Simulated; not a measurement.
C3H5F3O2Si: results and run times by method

C3H5F3O2Si (SMILES O=CCOC(F)[SiH](F)F) has 14 atoms, and is taken here as neutral and with spin multiplicity 1. A run at the CCSD(T)/def2-SVP level (155 basis functions) needed 63 s, on 4 threads of an Arm Neoverse V1.

Neighbour distances include: Si–F 1.61 Å, Si–C 1.89 Å, C–F 1.41 Å, C–O 1.20 to 1.42 Å. Single points, run with an electronic-structure code. Each run used 4 threads of an Arm Neoverse V1.

Method   Basis                       Energy (hartree)  Correlation energy (hartree)  Wall time  Notes
MP2      def2-TZVPP (360 functions)  −855.66299        −1.80824                      12 s       13 frozen orbitals
CCSD(T)  def2-SVP (155 functions)    −854.53040        −1.48619                      63 s       13 frozen orbitals

No cost ratio is given, since the runs differ in settings.

Another geometry was used too. Neighbour distances include: Si–F 1.59 Å, Si–C 1.92 Å, C–F 1.39 Å, C–O 1.20 to 1.42 Å. Single point, computed with an electronic-structure code. Settings: def2-SVP (155 functions); no search from other starts. r²SCAN-D4 took 2.2 s on 4 threads of an Arm Neoverse V1. Result: energy −856.06130 hartree.

The CCSD(T)/def2-SVP run was launched with:
    dft run input.yaml --threads 4 --pin off --max-ram 7830MiB --events-out events.jsonl --progress --plain --runs-dir runs

Times are wall-clock times, each measured once on a shared host, where other jobs can slow it. The program was a development build of December 2026, and later builds may differ in speed. Unless noted, its times include a search for a lower state from other starts. Results belong to these settings; their convergence is not shown here.
